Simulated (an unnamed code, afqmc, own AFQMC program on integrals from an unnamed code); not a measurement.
# BGeH3 at 14 levels of theory: results, times and hardware

BGeH3 has 5 atoms, and is taken here as neutral and with spin multiplicity 1. A run at the CCSDTQ/cc-pVDZ level (56 basis functions) took 18 s in the unnamed code, on one NVIDIA H100 GPU and 2 threads of an AMD EPYC 7R13 (Zen 3).

Neighbour distances: B–Ge 1.89 Å, Ge–H 1.53 Å, B–H 1.18 Å. The geometry need not be a minimum. Single points, run with the unnamed code. Settings: cc-pVDZ (56 functions).

| Method | Energy (hartree) | Correlation energy (hartree) | Wall time | Hardware | Notes |
| --- | --- | --- | --- | --- | --- |
| PBE | −2103.14115 | – | 3.6 s | 1 thread, AMD EPYC 7R13 (Zen 3) | unrestricted |
| r²SCAN | −2103.47432 | – | 7.5 s | 1 thread, AMD EPYC 7R13 (Zen 3) | unrestricted |
| HF | −2101.65484 | – | 2.1 s | 1 thread, AMD EPYC 7R13 (Zen 3) | unrestricted |
| B3LYP | −2103.56051 | – | 2.0 s | 1 thread, AMD EPYC 7R13 (Zen 3) | unrestricted |
| PBE0 | −2103.20314 | – | 2.1 s | 1 thread, AMD EPYC 7R13 (Zen 3) | unrestricted |
| ωB97M-V | −2103.36324 | – | 7.0 s | 1 thread, AMD EPYC 7R13 (Zen 3) | unrestricted |
| B2PLYP | −2103.04950 | – | 6.5 s | 1 thread, AMD EPYC 7R13 (Zen 3) | 15 frozen orbitals; unrestricted |
| RPA@PBE | −2101.96589 | −0.34676 | 5.5 s | 1 thread, AMD EPYC 7R13 (Zen 3) | 15 frozen orbitals; unrestricted |
| MRCISD+Q(2,2) | −2101.86451 | – | 2.8 s | 1 thread, AMD EPYC 7R13 (Zen 3) | frozen core |
| CCSD(T) | −2101.86304 | −0.20819 | 6.5 s | 1 thread, AMD EPYC 7R13 (Zen 3) | 15 frozen orbitals; unrestricted |
| CCSDT(Q) | −2101.86613 | −0.21128 | 17 s | 1 × NVIDIA H100 + 2 threads, AMD EPYC 7R13 (Zen 3) | 15 frozen orbitals; unrestricted |
| CCSDTQ | −2101.86616 | −0.21849 | 18 s | 1 × NVIDIA H100 + 2 threads, AMD EPYC 7R13 (Zen 3) | 15 frozen orbitals |

No ratio to PBE is drawn for the higher levels, because of different hardware or settings or searches for a lower state. ⟨S²⟩ of the unrestricted determinant reaches 0.50, against 0.00 for a pure spin state. CCSDT(Q) lies 3.09 millihartree below CCSD(T). The T1 diagnostic reaches 0.094, so coupled cluster is less dependable here than usual.

The geometry is the same as above. Single points, run with afqmc (an in-house AFQMC program). Settings: unrestricted; 10 correlated electrons; integrals made beforehand.

| Method | Basis | Energy (hartree) | Hardware | Notes |
| --- | --- | --- | --- | --- |
| AFQMC/HF | cc-pVDZ (56 functions) | −2101.87081 | 1 thread, Arm Neoverse V1 | phaseless, with the HF trial state; statistical error 1.43 millihartree |
| AFQMC/HF | cc-pVTZ (115 functions) | −2101.98080 | 1 × NVIDIA H100 + 2 threads, AMD EPYC 7R13 (Zen 3) | phaseless, with the HF trial state; statistical error 0.93 millihartree |

Another geometry was used too. Neighbour distances: B–Ge 1.95 Å, Ge–H 1.53 to 1.54 Å, B–H 1.19 Å. Single points, run with the unnamed code. Settings: unrestricted.

| Method | Basis | Energy (hartree) | Correlation energy (hartree) | Wall time | Hardware | Notes |
| --- | --- | --- | --- | --- | --- | --- |
| PBE | cc-pVTZ (115 functions) | −2103.19834 | – | 14 s | 1 thread, AMD EPYC 7R13 (Zen 3) |  |
| MP2 | def2-SVP (61 functions) | −2101.67647 | −0.27917 | 3.5 s | 1 thread, Arm Neoverse V2 | 10 frozen orbitals |

No cost ratio is given, since the runs differ in hardware and settings. ⟨S²⟩ of the unrestricted determinant reaches 1.02, against 0.00 for a pure spin state.

The CCSDTQ/cc-pVDZ run was launched with `dft run in.yaml --threads 2 --pin off --events-out ev --progress --plain --max-ram 16896MiB --backend cuda --devices 0, --max-vram 18GiB`.

Each time is the wall time of a single run on a shared host, where other jobs can slow it. Other jobs may have used the GPU too. The unnamed code was a development build of December 2026, and later builds may differ in speed. Unless noted, its times include a search for a lower state from other starts. The results hold for the settings shown, and need not be converged.
